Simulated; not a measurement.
# What r²SCAN and PBE0 cost for C2H6OSn

C2H6OSn (SMILES C[CH2][Sn][OH]) has 10 atoms, and is taken here as neutral and with spin multiplicity 3, which need not be its ground state. A run at the PBE0/def2-TZVPD level (224 basis functions) took 11 s, on 2 threads of an Arm Neoverse V1. Every run below took under a minute.

Neighbour distances include: Sn–O 2.00 Å, Sn–C 2.22 Å, C–C 1.52 Å, O–H 0.97 Å. Single point, run with an electronic-structure code. Settings: def2-TZVPD (224 functions); unrestricted; core potential. PBE0 took 11 s on 2 threads of an Arm Neoverse V1. Result: energy −369.17485 hartree.

Another geometry was used too. Neighbour distances include: Sn–O 2.02 Å, Sn–C 2.31 Å, C–C 1.53 Å, O–H 0.96 Å. Single point, computed with an electronic-structure code. Settings: def2-SVP (98 functions); unrestricted; no search from other starts; core potential. r²SCAN-D4 took 3.6 s on 2 threads of an Arm Neoverse V1. Result: energy −369.14235 hartree.

The PBE0/def2-TZVPD run was launched with `dft run input.yaml --threads 2 --pin off --max-ram 4350MiB --events-out events.jsonl --progress --plain --runs-dir runs`.

Each time is the wall time of a single run on a host shared with other jobs, which makes it rough. The times of the program are those of a development build of December 2026. Unless noted, its times include a search for a lower state from other starts. Results belong to these settings; their convergence is not shown here.
